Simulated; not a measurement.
C2H8GeO3Si: results and run times by method

C2H8GeO3Si has 15 atoms, and is taken here as neutral and with spin multiplicity 1. A run at the CCSD(T)/def2-SVP level (160 basis functions) took 67 s, on 4 threads of an Arm Neoverse V1.

Neighbour distances include: Ge–Si 2.88 Å, Ge–O 1.77 to 1.80 Å, Ge–C 1.97 Å, Si–O 1.66 to 1.68 Å. Single points, run with an electronic-structure code. Each run used 4 threads of an Arm Neoverse V1.

Method   Basis                       Energy (hartree)  Correlation energy (hartree)  Wall time  Notes
MP2      def2-TZVPP (357 functions)  −2670.96152       −1.41624                      13 s       19 frozen orbitals
CCSD(T)  def2-SVP (160 functions)    −2670.02112       −1.22651                      67 s       19 frozen orbitals

No cost ratio is given, since the runs differ in settings.

Another geometry was used too. Neighbour distances include: Ge–Si 2.86 Å, Ge–O 1.75 to 1.78 Å, Ge–C 2.01 Å, Si–O 1.63 to 1.64 Å. Single point, run with an electronic-structure code. Settings: def2-SVP (160 functions); no search from other starts. r²SCAN-D4 took 2.7 s on 4 threads of an Arm Neoverse V1. Result: energy −2672.50838 hartree.

The CCSD(T)/def2-SVP run was launched with:
    dft run input.yaml --threads 4 --pin off --max-ram 7830MiB --events-out events.jsonl --progress --plain --runs-dir runs

Times are wall-clock times, each measured once on a shared host, where other jobs can slow it. The program was a development build of December 2026, and later builds may differ in speed. Unless noted, its times include a search for a lower state from other starts. Results belong to these settings; their convergence is not shown here.
